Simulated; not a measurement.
Timings for CHClISi: HF and r²SCAN

CHClISi has 5 atoms, and is taken here as neutral and with spin multiplicity 2. A run at the r²SCAN-D4/def2-SVP level (81 basis functions) took 7.2 s, on 1 thread of an Arm Neoverse V2. Every run below took under ten seconds.

Neighbour distances include: Si–I 3.02 Å, C–I 2.21 Å, C–Cl 1.79 Å, Si–C 1.95 Å. Single points, run with an electronic-structure code. Settings: unrestricted. Each run used 1 thread of an Arm Neoverse V2.

Method     Basis                    Energy (hartree)  Wall time  Notes
r²SCAN-D4  def2-SVP (81 functions)  −1085.78638       7.2 s      no search from other starts; core potential
HF         STO-3G (51 functions)    −7628.78254       2.5 s

No cost ratio is given, since the runs differ in settings.

The r²SCAN-D4/def2-SVP run was launched with:
    dft run input.yaml --threads 1 --pin off --max-ram 2610MiB --events-out events.jsonl --progress --plain --runs-dir runs

Each time is the wall time of a single run on a host shared with other jobs, which makes it rough. The program was a development build of December 2026, and later builds may differ in speed. Unless noted, its times include a search for a lower state from other starts. Results belong to these settings; their convergence is not shown here.
